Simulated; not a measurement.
# What PBE and CCSD(T) cost for C3H5NSe

C3H5NSe (SMILES CC([SeH])=C=N) has 10 atoms, and is taken here as neutral and with spin multiplicity 1. A run at the CCSD(T)/def2-TZVPP level (242 basis functions) finished in 53 s, on 4 threads of an Intel Xeon 6975P-C (Granite Rapids). Every run below took under a minute.

Neighbour distances include: C–Se 1.91 Å, C–N 1.22 Å, C–C 1.31 to 1.50 Å, Se–H 1.48 Å. Single points, computed with an electronic-structure code. Each one ran with 4 threads of an Intel Xeon 6975P-C (Granite Rapids).

| Method | Basis | Energy (hartree) | Correlation energy (hartree) | HOMO–LUMO gap (eV) | Dipole (D) | Wall time | Notes |
| --- | --- | --- | --- | --- | --- | --- | --- |
| PBE-D4 | def2-TZVPP (242 functions) | −2573.07929 | – | 3.69 | 2.07 | 1.4 s | also forces |
| r²SCAN-D4 | def2-TZVPP (242 functions) | −2573.53754 | – | 4.10 | 2.18 | 2.8 s | also forces |
| PBE0-D4 | def2-TZVPP (242 functions) | −2573.16325 | – | 5.84 | – | 2.0 s |  |
| ωB97M-V | def2-TZVPP (242 functions) | −2573.43798 | – | 10.09 | 2.17 | 6.0 s | also forces |
| ωB97X-V | def2-TZVPP (242 functions) | −2573.37023 | – | 10.32 | – | 4.3 s |  |
| B2PLYP | def2-TZVPP (242 functions) | −2573.11998 | – | – | – | 3.7 s | 13 frozen orbitals |
| MP2 | def2-QZVPP (467 functions) | −2572.17666 | −1.30455 | – | – | 16 s | 13 frozen orbitals |
| CCSD(T) | def2-TZVPP (242 functions) | −2571.84635 | −1.02914 | – | – | 53 s | 13 frozen orbitals |

On like hardware and at like settings, r²SCAN-D4/def2-TZVPP took about 1.9 times as long as PBE-D4/def2-TZVPP, and ωB97M-V/def2-TZVPP about 4.1 times. No ratio to PBE-D4/def2-TZVPP is drawn for the other higher levels, since the runs differ in settings.

The CCSD(T)/def2-TZVPP run was launched with `dft run in.yaml --threads 4 --pin off --events-out ev --progress --plain --max-ram 10444MiB`.

Each time is the wall time of a single run on a host shared with other jobs, which makes it rough. The program was a development build of December 2026, and later builds may differ in speed. Unless noted, its times include a search for a lower state from other starts. Results belong to these settings; their convergence is not shown here.
